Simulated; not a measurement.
# The cost of calculations on C34H30Si2

C34H30Si2 (SMILES C[Si](C)(C)C#CC#Cc1ccc(C#Cc2ccc(C#Cc3ccc(C#C[Si](C)(C)C)cc3)cc2)cc1) has 66 atoms, and is taken here as neutral and with spin multiplicity 3, which need not be its ground state. A run at the PBE0-D4/def2-SVP level (662 basis functions) finished in 30 s, on one NVIDIA H100 GPU and 2 threads of an AMD EPYC 7R13 (Zen 3).

Neighbour distances: Si–C 1.85 to 1.89 Å, C–C 1.23 to 1.43 Å, C–H 1.10 to 1.11 Å. Single points, run with an electronic-structure code. Settings: def2-SVP (662 functions); unrestricted; no search from other starts; density fitting. Hardware for each run: one NVIDIA H100 GPU and 2 threads of an AMD EPYC 7R13 (Zen 3).

| Method | Energy (hartree) | Wall time | Notes |
| --- | --- | --- | --- |
| PBE-D4 | −1889.37098 | 18 s | started from an earlier run |
| PBE0-D4 | −1889.53517 | 30 s |  |

No ratio is drawn from the two times, since the runs differ in settings.

The PBE0-D4 run was launched with `dft run in.yaml --threads 2 --pin off --events-out ev --progress --plain --max-ram 32768MiB --backend cuda --devices 0, --max-vram 18GiB`.

Each time is the wall time of a single run on a shared host, where other jobs can slow it. Other jobs may have used the GPU too. The program was a development build of December 2026, and later builds may differ in speed. Results belong to these settings; their convergence is not shown here.
